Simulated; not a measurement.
# Timings for C2H3MgNaO: HF and r²SCAN

C2H3MgNaO has 8 atoms, and is taken here as neutral and with spin multiplicity 1. A run at the r²SCAN-D4/def2-SVP level (90 basis functions) finished in 5.1 s, on 1 thread of an Intel Xeon at 2.5 GHz (Skylake/Cascade Lake).

Neighbour distances include: Na–Mg 2.75 Å, Mg–O 2.01 Å, Na–O 2.05 Å, Mg–C 2.23 Å. Single points, run with an electronic-structure code. Each run used 1 thread of an Intel Xeon at 2.5 GHz (Skylake/Cascade Lake).

| Method | Basis | Energy (hartree) | Wall time | Notes |
| --- | --- | --- | --- | --- |
| r²SCAN-D4 | def2-SVP (90 functions) | −515.17712 | 5.1 s | no search from other starts |
| HF | STO-3G (36 functions) | −507.28464 | 0.84 s |  |

No cost ratio is given, since the runs differ in settings.

The r²SCAN-D4/def2-SVP run was launched with `dft run input.yaml --threads 1 --pin off --max-ram 2610MiB --events-out events.jsonl --progress --plain --runs-dir runs`.

Times are wall-clock times, each measured once on a host shared with other jobs, which makes it rough. The program was a development build of December 2026, and later builds may differ in speed. Unless noted, its times include a search for a lower state from other starts. The results hold for the settings shown, and need not be converged.
